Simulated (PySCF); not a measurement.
# What PBE0 and B3LYP cost for C3H6F2OSi

C3H6F2OSi has 13 atoms, and is taken here as neutral and with spin multiplicity 1. A TDDFT calculation at the B3LYP/def2-SVPD level (201 basis functions) needed 52 s in PySCF, on 1 thread of an Arm Neoverse N1. Every run below took under a minute.

Neighbour distances include: Si–O 1.65 Å, Si–C 1.92 to 2.32 Å, C–F 1.36 Å, C–O 1.43 Å. TDDFT calculation with polarisability, computed with PySCF 2.14.0 (with in-house routines). Settings: def2-SVPD (201 functions); density fitting. B3LYP (8 singlets and 3 triplets) took 52 s on 1 thread of an Arm Neoverse N1. Result: lowest singlet excitation 6.11 eV, HOMO–LUMO gap 7.28 eV.

The geometry is the same as above. NMR calculation with field gradients, run with PySCF 2.14.0 (with in-house routines). Settings: pcSseg-1 (156 functions); density fitting. PBE0 took 31 s on 1 thread of an Arm Neoverse N1. Result: mean C shielding 106.6 ppm, mean H shielding 26.52 ppm, HOMO–LUMO gap 7.81 eV.

Each time is the wall time of a single run on a shared host, where other jobs can slow it. Results belong to these settings; their convergence is not shown here.
